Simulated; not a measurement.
What HF and r²SCAN cost for CH7N3

CH7N3 (SMILES NC[N-][NH3+]) has 11 atoms, and is taken here as neutral and with spin multiplicity 1. A run at the r²SCAN-D4/def2-SVP level (91 basis functions) finished in 4.2 s, on 1 thread of an Intel Xeon at 2.5 GHz (Skylake/Cascade Lake). Every run below took under ten seconds.

Neighbour distances: N–N 1.45 Å, C–N 1.40 to 1.50 Å, N–H 1.01 to 1.05 Å, C–H 1.09 to 1.12 Å. Single points, run with an electronic-structure code. Each one ran with 1 thread of an Intel Xeon at 2.5 GHz (Skylake/Cascade Lake).

Method     Basis                    Energy (hartree)  Wall time  Notes
r²SCAN-D4  def2-SVP (91 functions)  −206.18854        4.2 s      no search from other starts
HF         STO-3G (27 functions)    −202.53753        0.46 s

No cost ratio is given, since the runs differ in settings.

The r²SCAN-D4/def2-SVP run was launched with:
    dft run input.yaml --threads 1 --pin off --max-ram 2610MiB --events-out events.jsonl --progress --plain --runs-dir runs

Each time is the wall time of a single run on a shared host, where other jobs can slow it. The times of the program are those of a development build of December 2026. Unless noted, its times include a search for a lower state from other starts. The results hold for the settings shown, and need not be converged.
